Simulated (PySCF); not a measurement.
# Timings for C7H9Cl: PW91 and PBE0

C7H9Cl (SMILES CC1=CC(Cl)=CCC1) has 17 atoms, and is taken here as neutral and with spin multiplicity 1. An NMR calculation at the PBE0/pcSseg-1 level (188 basis functions) needed 36 s in PySCF, on 1 thread of an Arm Neoverse V1. Every run below took under a minute.

Neighbour distances: C–Cl 1.73 Å, C–C 1.33 to 1.53 Å, C–H 1.08 to 1.10 Å. NMR calculations, computed with PySCF 2.14.0 (with in-house routines). Settings: density fitting. Hardware for each run: 1 thread of an Arm Neoverse V1.

| Method | Basis | Mean C shielding (ppm) | Mean H shielding (ppm) | HOMO–LUMO gap (eV) | Wall time | Notes |
| --- | --- | --- | --- | --- | --- | --- |
| PW91 | 6-31G* (134 functions) | 110.1 | 29.51 | 3.46 | 42 s |  |
| PBE0 | pcSseg-1 (188 functions) | 97.1 | 28.80 | 5.34 | 36 s | also field gradients and fields on a grid |

No ratio is drawn from the two times, since the runs differ in settings.

Times are wall-clock times, each measured once on a shared host, where other jobs can slow it. The results hold for the settings shown, and need not be converged.
